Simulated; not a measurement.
C4H4BClSe at 3 levels of theory: results, times and hardware

C4H4BClSe (SMILES Bc1c[se]cc1Cl) has 11 atoms, and is taken here as neutral and with spin multiplicity 1. A run at the CCSD(T)/def2-SVP level (140 basis functions) finished in 98 s, on 2 threads of an AMD EPYC (Zen 3). Every run below took under five minutes.

Neighbour distances include: C–Se 1.86 to 1.88 Å, C–Cl 1.74 Å, C–C 1.36 to 1.45 Å, B–C 1.54 Å. Single points, computed with an electronic-structure code. Each run used 2 threads of an AMD EPYC (Zen 3).

Method   Basis                       Energy (hartree)  Correlation energy (hartree)  Wall time  Notes
MP2      def2-TZVPP (301 functions)  −3039.05183       −1.19217                      37 s       19 frozen orbitals
CCSD(T)  def2-SVP (140 functions)    −3038.25738       −1.05221                      98 s       19 frozen orbitals

No ratio is drawn from the two times, since the runs differ in settings.

Another geometry was used too. Neighbour distances include: C–Se 1.84 to 1.85 Å, C–Cl 1.72 Å, C–C 1.36 to 1.44 Å, B–C 1.54 Å. Single point, run with an electronic-structure code. Settings: def2-SVP (140 functions); no search from other starts. r²SCAN-D4 took 6.9 s on 2 threads of an AMD EPYC (Zen 3). Result: energy −3040.68800 hartree, HOMO–LUMO gap 3.43 eV.

The CCSD(T)/def2-SVP run was launched with:
    dft run input.yaml --threads 2 --pin off --max-ram 5220MiB --events-out events.jsonl --progress --plain --runs-dir runs

Each time is the wall time of a single run on a host shared with other jobs, which makes it rough. The times of the program are those of a development build of December 2026. Unless noted, its times include a search for a lower state from other starts. Results belong to these settings; their convergence is not shown here.
